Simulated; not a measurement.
# Ti2Cl2 at 5 levels of theory: results, times and hardware

Ti2Cl2 has 4 atoms, and is taken here as neutral and with spin multiplicity 5, which need not be its ground state. A run at the PBE-QIDH/def2-TZVP level (164 basis functions) finished in 18 s, on 4 threads of an Arm Neoverse V1, building on an earlier run. Every run below took under five minutes.

Neighbour distances: Ti–Ti 1.94 Å, Ti–Cl 2.50 Å. Single points, computed with an electronic-structure code. Settings: def2-TZVP (164 functions); unrestricted; no search from other starts; started from an earlier run. Each one ran with 4 threads of an Arm Neoverse V1.

| Method | Energy (hartree) | Wall time | Notes |
| --- | --- | --- | --- |
| PBE-D4 | −2618.59556 | 4.6 s |  |
| r²SCAN-D4 | −2619.27385 | 63 s |  |
| HF | −2615.86299 | 12 s |  |
| PBE0-D4 | −2618.66966 | 14 s |  |
| PBE-QIDH | −2618.20065 | 18 s | 20 frozen orbitals |

No ratio to PBE-D4 is drawn for r²SCAN-D4, PBE0-D4 or PBE-QIDH, because of a start from an earlier run. ⟨S²⟩ of the unrestricted determinant reaches 6.58, against 6.00 for a pure spin state.

The PBE-QIDH run was launched with `dft run in.yaml --threads 4 --pin off --events-out ev --progress --plain --max-ram 4787MiB`.

Times are wall-clock times, each measured once on a host shared with other jobs, which makes it rough. The times of the program are those of a development build of December 2026. The results hold for the settings shown, and need not be converged.
